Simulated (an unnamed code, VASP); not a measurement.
# Timings for Al7Ge18As7: HSE06

The system is an interface cell of composition Al7Ge18As7. A run at the HSE06 level (32 atoms, 4×3×1 k mesh) needed 30 s in the unnamed code, on one NVIDIA GB200 GPU and 8 threads of an Arm Neoverse V2.

Cell: 32 atoms, edges of 4.012, 5.674 and 32.145 Å, angles of 90°. Single point with forces, populations and analysis of states, computed with the unnamed code. Settings: plane waves to 420 eV with PAW; a 4×3×1 k mesh; no spin polarisation. HSE06 took 30 s on one NVIDIA GB200 GPU and 8 threads of an Arm Neoverse V2. Result: gap 1.06 eV, largest force 0.047 eV/Å.

Another structure of this composition: 32 atoms, edges of 4.012, 5.674 and 32.106 Å, angles of 90°. Single point with forces, stress and fields on a grid, run with VASP 6.6.1. Settings: plane waves to 410 eV with PAW (Al, As, Ge_d); a 6×4×1 k mesh; no spin polarisation; PBEsol. Result: gap 0.24 eV, largest force 0.359 eV/Å.

The HSE06 run was launched with `dft run in.yaml --threads 8 --pin off --max-ram 118750MiB --runs-dir r --events-out ev --progress --plain --backend cuda --devices 0, --max-vram 170GiB`.

Times are wall-clock times, each measured once on a shared host, where other jobs can slow it. Other jobs may have used the GPU too. The unnamed code was a development build of December 2026, and later builds may differ in speed. Gaps lie between the cell's highest filled and lowest empty level on the k mesh. The results hold for the settings shown, and need not be converged.
